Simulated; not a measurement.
# What PBE and r²SCAN cost for GdAl3

The system is a crystal of composition GdAl3. A run at the r²SCAN level (8 atoms, 8×8×4 k mesh) took 43 s, on 2 threads of an Arm Neoverse V2.

Cell: 8 atoms, space group Pm-3m, edges of 4.279, 6.051 and 8.558 Å, angles of 45°, 90° and 90°, 19.59 Å³ per atom. Single points with forces, stress and populations, computed with an electronic-structure code. Settings: an 8×8×4 k mesh; spin-polarised. Each one ran with 2 threads of an Arm Neoverse V2.
- PBE (plane waves to 420 eV with PAW): 17 s; no gap, pressure 0.0 GPa
- r²SCAN (plane waves to 500 eV with PAW; also fields on a grid): 43 s; no gap, pressure −1.1 GPa

No cost ratio is given, since the runs differ in settings.

The r²SCAN run was launched with `dft run input.yaml --threads 2 --pin off --max-ram 2662MiB --backend cpu --events-out ev --progress --plain --runs-dir out`.

Times are wall-clock times, each measured once on a shared host, where other jobs can slow it. The times of the program are those of a development build of December 2026. With spin, its times can include a search for a lower state. Results belong to these settings; their convergence is not shown here.
